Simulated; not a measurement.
# How long does PBE0 take for CH3Br3NNb?

CH3Br3NNb has 9 atoms, and is taken here as neutral and with spin multiplicity 3, which need not be its ground state. A run at the PBE0-D4/def2-TZVP level (264 basis functions) needed 2.1 min, on 4 threads of an Arm Neoverse V1.

Neighbour distances: Nb–Br 2.45 Å, Nb–N 1.74 Å, C–N 1.42 Å, C–H 1.10 Å. Single points, run with an electronic-structure code. Settings: def2-TZVP (264 functions); unrestricted; no search from other starts; core potential. Each run used 4 threads of an Arm Neoverse V1.
- PBE-D4 (started from an earlier run): 37 s; energy −7873.03818 hartree
- r²SCAN-D4 (started from an earlier run): 69 s; energy −7874.21735 hartree
- PBE0-D4: 2.1 min; energy −7873.26461 hartree

No ratio to PBE-D4 is drawn for r²SCAN-D4 or PBE0-D4, because of different settings or a start from an earlier run.

The PBE0-D4 run was launched with `dft run in.yaml --threads 4 --pin off --events-out ev --progress --plain --max-ram 4787MiB`.

Times are wall-clock times, each measured once on a shared host, where other jobs can slow it. The program was a development build of December 2026, and later builds may differ in speed. Results belong to these settings; their convergence is not shown here.
